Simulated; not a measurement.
# CrZn31Se32 at 2 levels of theory: results, times and hardware

The system is a supercell of composition CrZn31Se32. A run at the HSE06 level (64 atoms, 1×1×1 shifted k mesh) finished in 46 s, on one NVIDIA GB200 GPU and 8 threads of an Arm Neoverse V2. Every run below took under a minute.

Cell: 64 atoms, edges of 11.267 Å, angles of 90°, 22.35 Å³ per atom. Single point with forces, populations and analysis of states, run with an electronic-structure code. Settings: plane waves to 420 eV with PAW; a 1×1×1 shifted k mesh; no spin polarisation; symmetry off. HSE06 took 46 s on one NVIDIA GB200 GPU and 8 threads of an Arm Neoverse V2. Result: gap 2.60 eV, largest force 0.713 eV/Å.

The forces show that the atoms are well away from equilibrium.

Starting cell: 64 atoms, edges of 11.267 Å, angles of 90°, 22.35 Å³ per atom. Its atoms' positions may differ from those above. Relaxation of the atoms, computed with an electronic-structure code. Further output: populations. Settings: plane waves to 420 eV with PAW; a 1×1×1 shifted k mesh; spin-polarised; symmetry off. PBEsol took 11 s on one NVIDIA GB200 GPU and 8 threads of an Arm Neoverse V2. Result: gap 0.05 eV, net moment 4.00 μB.

The HSE06 run was launched with `dft run in.yaml --threads 8 --pin off --max-ram 118750MiB --runs-dir r --events-out ev --progress --plain --backend cuda --devices 0, --max-vram 170GiB`.

Times are wall-clock times, each measured once on a shared host, where other jobs can slow it. Other jobs may have used the GPU too. The program was a development build of December 2026, and later builds may differ in speed. With spin, its times can include a search for a lower state. Gaps lie between the cell's highest filled and lowest empty level on the k mesh. The results hold for the settings shown, and need not be converged.
